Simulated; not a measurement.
# What r²SCAN and CCSD(T) cost for BGeNH6O

BGeNH6O (SMILES OB[NH][GeH3]) has 10 atoms, and is taken here as neutral and with spin multiplicity 1. A run at the CCSD(T)/def2-SVP level (104 basis functions) needed 18 s, on 2 threads of an Intel Xeon at 2.5 GHz (Skylake/Cascade Lake). Every run below took under a minute.

Neighbour distances include: Ge–N 1.86 Å, B–O 1.37 Å, B–N 1.41 Å, Ge–H 1.54 Å. Single points, run with an electronic-structure code. Each one ran with 2 threads of an Intel Xeon at 2.5 GHz (Skylake/Cascade Lake).

| Method | Basis | Energy (hartree) | Correlation energy (hartree) | HOMO–LUMO gap (eV) | Dipole (D) | Wall time | Notes |
| --- | --- | --- | --- | --- | --- | --- | --- |
| PBE0 | def2-TZVPD (222 functions) | −2235.15150 | – | 7.62 | 0.64 | 22 s | also forces |
| MP2 | def2-TZVPP (225 functions) | −2233.84299 | −0.81578 | – | – | 16 s | 12 frozen orbitals |
| CCSD(T) | def2-SVP (104 functions) | −2233.30117 | −0.72623 | – | – | 18 s | 12 frozen orbitals |

No ratio to PBE0/def2-TZVPD is drawn for MP2/def2-TZVPP or CCSD(T)/def2-SVP, since the runs differ in settings.

Another geometry was used too. Neighbour distances include: Ge–N 1.82 Å, B–O 1.34 Å, B–N 1.42 Å, Ge–H 1.49 to 1.50 Å. Single point, computed with an electronic-structure code. Settings: def2-SVP (104 functions); no search from other starts. r²SCAN-D4 took 4.2 s on 2 threads of an Intel Xeon at 2.5 GHz (Skylake/Cascade Lake). Result: energy −2235.04955 hartree.

The CCSD(T)/def2-SVP run was launched with `dft run input.yaml --threads 2 --pin off --max-ram 4350MiB --events-out events.jsonl --progress --plain --runs-dir runs`.

Each time is the wall time of a single run on a host shared with other jobs, which makes it rough. The program was a development build of December 2026, and later builds may differ in speed. Unless noted, its times include a search for a lower state from other starts. Results belong to these settings; their convergence is not shown here.
